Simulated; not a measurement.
# In10Ga10As20: results and run times by method

The system is an interface cell of composition In10Ga10As20. A run at the HSE06 level (40 atoms, 3×4×1 k mesh) needed 1.7 min, on one NVIDIA GB300 GPU and 8 threads of an Arm Neoverse V2.

Cell: 40 atoms, edges of 6.570, 3.989 and 37.062 Å, angles of 90°. Single point with forces, populations and analysis of states, run with an electronic-structure code. Settings: plane waves to 420 eV with PAW; a 3×4×1 k mesh; no spin polarisation. HSE06 took 1.7 min on one NVIDIA GB300 GPU and 8 threads of an Arm Neoverse V2. Result: gap 0.51 eV, largest force 0.086 eV/Å.

Another structure of this composition, at the start: 40 atoms, edges of 6.570, 3.989 and 36.872 Å, angles of 90°. Relaxation of the atoms and part of the cell, computed with an electronic-structure code. Further output: populations. Settings: plane waves to 420 eV with PAW; a 4×6×1 k mesh; no spin polarisation. PBEsol took 32 s on one NVIDIA GB300 GPU and 8 threads of an Arm Neoverse V2. Result: gap 0.04 eV.

The HSE06 run was launched with `dft run in.yaml --threads 8 --pin off --max-ram 118750MiB --runs-dir r --events-out ev --progress --plain --backend cuda --devices 0,`.

Times are wall-clock times, each measured once on a shared host, where other jobs can slow it. Other jobs may have used the GPU too. The program was a development build of December 2026, and later builds may differ in speed. Gaps lie between the cell's highest filled and lowest empty level on the k mesh. Results belong to these settings; their convergence is not shown here.
